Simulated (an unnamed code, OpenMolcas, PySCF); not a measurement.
# LiCl at 14 levels of theory: results, times and hardware

LiCl has 2 atoms, and is taken here with a charge of +1 and with spin multiplicity 2. A run at the CCSDT/STO-6G level (14 basis functions) needed 1.1 s in PySCF, on 1 thread of an Arm Neoverse V1.

Neighbour distances: Li–Cl 2.01 Å. Single points, run with PySCF 2.14.0. Settings: STO-6G (14 functions); unrestricted. Each run used 1 thread of an Arm Neoverse V1.

| Method | Energy (hartree) | Correlation energy (hartree) | Wall time | Notes |
| --- | --- | --- | --- | --- |
| PBE | −465.61893 | – | 1.6 s |  |
| r²SCAN | −465.84134 | – | 2.4 s |  |
| B3LYP | −465.85237 | – | 2.0 s |  |
| M06-2X | −465.81575 | – | 2.5 s |  |
| PBE0 | −465.69308 | – | 1.9 s |  |
| B2PLYP | −465.67887 | – | 2.0 s | 5 frozen orbitals |
| MP2 | −465.20703 | −0.00322 | 0.76 s | 5 frozen orbitals |
| CISD | −465.20791 | −0.00409 | 0.80 s | 5 frozen orbitals |
| CCSD(T) | −465.20800 | −0.00418 | 0.84 s | 5 frozen orbitals |
| CCSDT | −465.20801 | −0.00419 | 1.1 s | 5 frozen orbitals |

No ratio to PBE is drawn for the higher levels, because of a very short run.

The geometry is the same as above. Single points, run with OpenMolcas 26.06. Settings: STO-3G (14 functions). Hardware for each run: 1 thread of an Arm Neoverse N1.

| Method | Energy (hartree) | Notes |
| --- | --- | --- |
| PBE | −462.10234 | unrestricted |
| HF | −461.71080 | unrestricted |
| PBE0 | −462.18336 | unrestricted |
| CCSD(T) | −461.71493 | 5 frozen orbitals; restricted open-shell |

Another geometry was used too. Neighbour distances: Li–Cl 2.38 Å. Single points, run with the unnamed code. Settings: def2-TZVPP; unrestricted. Each one ran with 1 thread of an Intel Xeon 6975P-C (Granite Rapids).

| Method | Energy (hartree) | Correlation energy (hartree) | Notes |
| --- | --- | --- | --- |
| PBE-D4 | −467.23591 | – |  |
| r²SCAN-D4 | −467.41576 | – |  |
| B3LYP-D4 | −467.47366 | – |  |
| B2PLYP | −467.31876 | – | 5 frozen orbitals |
| CCSD(T) | −466.95300 | −0.22294 | 5 frozen orbitals |

No ratio to PBE-D4 is drawn for the higher levels, because of different settings or searches for a lower state.

The CCSDT/STO-6G run was launched with `OMP_NUM_THREADS=1 python input.py`.

Each time is the wall time of a single run on a shared host, where other jobs can slow it. The results hold for the settings shown, and need not be converged.
